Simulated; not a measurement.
# What PBE and CCSD(T) cost for Ag2Cl

Ag2Cl has 3 atoms, and is taken here as neutral and with spin multiplicity 2. A run at the CCSD(T)/def2-TZVP level (117 basis functions) finished in 34 s, on 4 threads of an Arm Neoverse V1, building on an earlier run. Every run below took under a minute.

Neighbour distances: Ag–Ag 2.72 Å, Ag–Cl 2.51 Å. Single points, run with an electronic-structure code. Settings: unrestricted; no search from other starts. Each one ran with 4 threads of an Arm Neoverse V1.

| Method | Basis | Energy (hartree) | Correlation energy (hartree) | Wall time | Notes |
| --- | --- | --- | --- | --- | --- |
| LDA | def2-TZVP (117 functions) | −752.23943 | – | 0.85 s | core potential; started from an earlier run |
| PBE-D4 | def2-TZVP (117 functions) | −754.08043 | – | 1.5 s | core potential; started from an earlier run |
| r²SCAN-D4 | def2-TZVP (117 functions) | −754.30751 | – | 4.8 s | core potential; started from an earlier run |
| HF | STO-3G (63 functions) | −10747.83173 | – | 3.1 s |  |
| r²SCAN0-D4 | def2-TZVP (117 functions) | −754.22413 | – | 5.0 s | core potential; started from an earlier run |
| ωB97M-V | def2-TZVP (117 functions) | −754.07765 | – | 8.5 s | core potential; started from an earlier run |
| ωB97X-V | def2-TZVP (117 functions) | −754.10300 | – | 6.5 s | core potential; started from an earlier run |
| PBE-QIDH | def2-TZVP (117 functions) | −753.73555 | – | 3.6 s | 5 frozen orbitals; core potential; started from an earlier run |
| RPA@PBE | def2-TZVP (117 functions) | −753.27732 | −1.54508 | 3.2 s | 5 frozen orbitals; core potential; started from an earlier run |
| CCSD(T) | def2-TZVP (117 functions) | −752.91950 | −1.11944 | 34 s | 5 frozen orbitals; core potential; started from an earlier run |

No ratio to PBE-D4/def2-TZVP is drawn for the higher levels, because of different settings or a start from an earlier run. ⟨S²⟩ of the unrestricted determinant reaches 1.99, against 0.75 for a pure spin state.

The CCSD(T)/def2-TZVP run was launched with `dft run in.yaml --threads 4 --pin off --events-out ev --progress --plain --max-ram 3916MiB`.

Each time is the wall time of a single run on a shared host, where other jobs can slow it. The times of the program are those of a development build of December 2026. Results belong to these settings; their convergence is not shown here.
